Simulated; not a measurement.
# Timings for GaP2: PBE, CCSD(T) and more

GaP2 has 3 atoms, and is taken here as neutral and with spin multiplicity 4, which need not be its ground state. A run at the CCSD(T)/def2-TZVPP level (132 basis functions) took 11 s, on 4 threads of an Arm Neoverse V1, building on an earlier run.

Neighbour distances: Ga–P 2.34 Å, P–P 2.16 Å. Single points, computed with an electronic-structure code. Settings: unrestricted; no search from other starts. Each one ran with 4 threads of an Arm Neoverse V1.

| Method | Basis | Energy (hartree) | Correlation energy (hartree) | Wall time | Notes |
| --- | --- | --- | --- | --- | --- |
| PBE-D4 | def2-TZVP (122 functions) | −2606.92833 | – | 1.4 s | started from an earlier run |
| B97M-V | def2-TZVP (122 functions) | −2606.97186 | – | 5.5 s | started from an earlier run |
| r²SCAN-D4 | def2-TZVP (122 functions) | −2607.46127 | – | 4.2 s | started from an earlier run |
| HF | STO-3G (36 functions) | −2574.78823 | – | 0.70 s |  |
| B3LYP-D4 | def2-TZVP (122 functions) | −2607.60849 | – | 2.2 s | started from an earlier run |
| CAM-B3LYP-D4 | def2-TZVP (122 functions) | −2607.64357 | – | 2.5 s | started from an earlier run |
| r²SCANh-D4 | def2-TZVP (122 functions) | −2607.44591 | – | 4.5 s | started from an earlier run |
| B2PLYP | def2-TZVP (122 functions) | −2606.90610 | – | 3.8 s | 19 frozen orbitals; started from an earlier run |
| MP2 | def2-TZVP (122 functions) | −2605.15180 | −0.44623 | 1.5 s | 19 frozen orbitals; started from an earlier run |
| RPA@PBE | def2-TZVP (122 functions) | −2605.39644 | −0.74527 | 1.9 s | 19 frozen orbitals; started from an earlier run |
| CCSD(T) | def2-TZVPP (132 functions) | −2605.20703 | −0.50135 | 11 s | 19 frozen orbitals; started from an earlier run |

No ratio to PBE-D4/def2-TZVP is drawn for the higher levels, because of different settings or a start from an earlier run. ⟨S²⟩ of the unrestricted determinant reaches 4.37, against 3.75 for a pure spin state.

The CCSD(T)/def2-TZVPP run was launched with `dft run in.yaml --threads 4 --pin off --events-out ev --progress --plain --max-ram 3916MiB`.

Times are wall-clock times, each measured once on a host shared with other jobs, which makes it rough. The times of the program are those of a development build of December 2026. Results belong to these settings; their convergence is not shown here.
